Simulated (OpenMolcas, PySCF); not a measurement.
The cost of calculations on C3H12AlN

C3H12AlN (SMILES C[N+](C)(C)[AlH3-]) has 17 atoms, and is taken here as neutral and with spin multiplicity 3, which need not be its ground state. A run at the B2PLYP/6-31G* level (98 basis functions) took 2.3 min in PySCF, on 1 thread of an Arm Neoverse V2.

Neighbour distances: Al–N 2.05 Å, C–N 1.47 Å, Al–H 1.61 Å, C–H 1.09 to 1.10 Å. Single points, computed with PySCF 2.14.0. Settings: unrestricted. Each one ran with 1 thread of an Arm Neoverse V2.

Method  Basis                  Energy (hartree)  Dipole (D)  Wall time  Notes
HF      3-21G (73 functions)   −414.32650        13.12       1.5 s
B3LYP   6-31G* (98 functions)  −418.48069        6.67        2.2 min
M06-2X  6-31G* (98 functions)  −418.32935        6.65        4.9 min
ωB97X   6-31G* (98 functions)  −418.38520        7.69        3.9 min
B2PLYP  6-31G* (98 functions)  −418.08044        –           2.3 min    9 frozen orbitals

With matching settings and hardware, B2PLYP/6-31G* took about as long as B3LYP/6-31G*.

The geometry is the same as above. Single points, computed with OpenMolcas 26.06. Settings: 6-31G* (98 functions); unrestricted. Each run used 1 thread of an Intel Xeon Platinum 8259CL (Cascade Lake).

Method  Energy (hartree)  Dipole (D)
PBE     −418.07139        6.85
r²SCAN  −418.31538        7.57
HF      −416.67264        9.39

With matching settings and hardware, r²SCAN took about as long as PBE.

The B2PLYP/6-31G* run was launched with:
    OMP_NUM_THREADS=1 python input.py

Times are wall-clock times, each measured once on a shared host, where other jobs can slow it. The results hold for the settings shown, and need not be converged.
